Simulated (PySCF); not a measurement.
# What ωB97X-D and PBE0 cost for C4H13NSi4

C4H13NSi4 (SMILES [SiH3][SiH2][SiH2][SiH2]n1cccc1) has 22 atoms, and is taken here as neutral and with spin multiplicity 1. An NMR calculation at the PBE0/pcSseg-1 level (246 basis functions) finished in 62 s in PySCF, on 1 thread of an Arm Neoverse V1. Every run below took under five minutes.

Neighbour distances include: Si–Si 2.35 to 2.36 Å, Si–N 1.79 Å, C–N 1.38 Å, C–C 1.38 to 1.42 Å. NMR calculations, computed with PySCF 2.14.0 (with in-house routines). Settings: pcSseg-1 (246 functions); density fitting. Each run used 1 thread of an Arm Neoverse V1.
- PBE0 (also field gradients): 62 s; mean C shielding 58.8 ppm, mean H shielding 26.64 ppm, HOMO–LUMO gap 5.72 eV
- ωB97X-D: 74 s; mean C shielding 57.8 ppm, mean H shielding 26.79 ppm, HOMO–LUMO gap 9.20 eV

No ratio is drawn from the two times, since the runs differ in settings.

Times are wall-clock times, each measured once on a host shared with other jobs, which makes it rough. The results hold for the settings shown, and need not be converged.
